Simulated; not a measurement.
# How long does HSE06 take for Hf3CuSi4O16?

The system is a supercell of composition Hf3CuSi4O16 with a charge of −1 per cell. A run at the HSE06 level (24 atoms, 1×1×1 shifted k mesh) needed 28 s, on one NVIDIA H100 GPU and 2 threads of an AMD EPYC 7R13 (Zen 3), building on an earlier run. Every run below took under a minute.

Cell: 24 atoms, edges of 6.647, 6.647 and 6.015 Å, angles of 90°, 11.07 Å³ per atom. Single points with forces, run with an electronic-structure code. Settings: a 1×1×1 shifted k mesh; no spin polarisation. Each one ran with one NVIDIA H100 GPU and 2 threads of an AMD EPYC 7R13 (Zen 3).

| Method | Basis | Gap (eV) | Largest force (eV/Å) | Wall time | Notes |
| --- | --- | --- | --- | --- | --- |
| PBE | PAW (an earlier set), 420 eV | 0.16 | 0.031 | 5.8 s | started from an earlier run; also populations and analysis of states |
| r²SCAN | PAW (an earlier set), 500 eV | 0.18 | 0.422 | 5.9 s |  |
| HSE06 | PAW (an earlier set), 420 eV | 1.42 | 0.499 | 28 s | started from an earlier run; also populations and analysis of states |

No ratio to PBE is drawn for r²SCAN or HSE06, because of different settings or a start from an earlier run. From PBE to HSE06 the gap goes from 0.16 to 1.42 eV.

Each time is the wall time of a single run on a shared host, where other jobs can slow it. Other jobs may have used the GPU too. The times of the program are those of a development build of December 2026. Gaps lie between the cell's highest filled and lowest empty level on the k mesh. The 1×1×1 mesh is coarse, and a denser one would cost more. Results belong to these settings; their convergence is not shown here.
